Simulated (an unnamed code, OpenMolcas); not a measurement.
# What BLYP and CCSD(T) cost for C3H3F

C3H3F (SMILES C=C=CF) has 7 atoms, and is taken here as neutral and with spin multiplicity 1. A run at the CCSD(T)/def2-TZVPP level (166 basis functions) finished in 34 s in the unnamed code, on 2 threads of an Arm Neoverse V1.

Neighbour distances: C–F 1.34 Å, C–C 1.30 Å, C–H 1.08 to 1.09 Å. Single points, run with the unnamed code. Each one ran with 2 threads of an Arm Neoverse V1.

| Method | Basis | Energy (hartree) | Correlation energy (hartree) | HOMO–LUMO gap (eV) | Dipole (D) | Wall time | Notes |
| --- | --- | --- | --- | --- | --- | --- | --- |
| BLYP-D4 | def2-TZVPP (166 functions) | −215.93332 | – | 4.54 | – | 1.4 s |  |
| revPBE-D4 | def2-TZVPP (166 functions) | −215.92400 | – | 4.56 | – | 1.4 s |  |
| B97M-V | def2-TZVPP (166 functions) | −215.94047 | – | 5.13 | – | 6.5 s |  |
| r²SCAN-D4 | def2-TZVPP (166 functions) | −215.86051 | – | 4.98 | 1.64 | 3.6 s | also forces |
| BHLYP-D4 | def2-TZVPP (166 functions) | −215.86561 | – | 9.12 | – | 2.1 s |  |
| HSE06-D4 | def2-TZVPP (166 functions) | −215.72472 | – | 6.05 | – | 1.9 s |  |
| PBE0-D4 | def2-TZVPP (166 functions) | −215.73548 | – | 6.84 | – | 1.8 s |  |
| B2PLYP | def2-TZVPP (166 functions) | −215.81497 | – | – | – | 3.2 s | 4 frozen orbitals |
| MP2 | def2-SVPD (107 functions) | −215.14089 | −0.59333 | – | – | 0.40 s | 4 frozen orbitals; density fitting |
| RPA@PBE | def2-TZVPP (166 functions) | −215.88358 | −1.13226 | – | – | 3.3 s | 4 frozen orbitals |
| CCSD(T) | def2-TZVPP (166 functions) | −215.56224 | −0.76801 | – | – | 34 s | 4 frozen orbitals |

With matching settings and hardware, B2PLYP/def2-TZVPP took about 2.2 times as long as BLYP-D4/def2-TZVPP, RPA@PBE/def2-TZVPP about 2.3 times and CCSD(T)/def2-TZVPP about 23 times. No ratio to BLYP-D4/def2-TZVPP is drawn for r²SCAN-D4/def2-TZVPP or MP2/def2-SVPD, since the runs differ in settings.

Another geometry was used too. Neighbour distances: C–F 1.35 Å, C–C 1.29 to 1.30 Å, C–H 1.08 Å. Single points, computed with OpenMolcas 26.06. Each run used 1 thread of an Arm Neoverse V1.

| Method | Basis | Energy (hartree) | HOMO–LUMO gap (eV) | Dipole (D) | Notes |
| --- | --- | --- | --- | --- | --- |
| BLYP | def2-SVP (71 functions) | −215.66124 | 4.61 | 1.48 | also forces |
| HF | def2-SVP (71 functions) | −214.53638 | 14.01 | 2.11 | also forces |
| PBE0 | def2-SVP (71 functions) | −215.48003 | 6.96 | 1.72 | also forces |
| B2PLYP | 6-31+G* (78 functions) | −215.67816 | – | – | 4 frozen orbitals |

On like hardware and at like settings, PBE0/def2-SVP took about as long as BLYP/def2-SVP. No ratio to BLYP/def2-SVP is drawn for B2PLYP/6-31+G*, since the runs differ in settings.

The CCSD(T)/def2-TZVPP run was launched with `dft run in.yaml --threads 2 --pin off --events-out ev --progress --plain --max-ram 4352MiB`.

Each time is the wall time of a single run on a shared host, where other jobs can slow it. The times of the unnamed code are those of a development build of December 2026. Unless noted, its times include a search for a lower state from other starts. The results hold for the settings shown, and need not be converged.
